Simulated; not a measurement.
The cost of calculations on CuPHF3

CuPHF3 has 6 atoms, and is taken here with a charge of −1 and with spin multiplicity 2. A run at the PBE0-D4/def2-TZVPD level (220 basis functions) needed 41 s, on 4 threads of an Intel Xeon at 2.5 GHz, building on an earlier run. Every run below took under a minute.

Neighbour distances: Cu–P 2.18 Å, P–F 1.58 Å, Cu–H 1.53 Å. Single points, computed with an electronic-structure code. Settings: def2-TZVPD (220 functions); unrestricted; no search from other starts; started from an earlier run. Each one ran with 4 threads of an Intel Xeon at 2.5 GHz.

Method     Energy (hartree)  Wall time
PBE-D4     −2281.61296       22 s
r²SCAN-D4  −2282.12814       48 s
PBE0-D4    −2281.61905       41 s

No ratio to PBE-D4 is drawn for r²SCAN-D4 or PBE0-D4, because of a start from an earlier run. The highest filled level lies above zero in at least one run, where the extra charge is then held only by the finite basis.

The PBE0-D4 run was launched with:
    dft run in.yaml --threads 4 --pin off --events-out ev --progress --plain --max-ram 3916MiB

Each time is the wall time of a single run on a host shared with other jobs, which makes it rough. The program was a development build of December 2026, and later builds may differ in speed. Results belong to these settings; their convergence is not shown here.
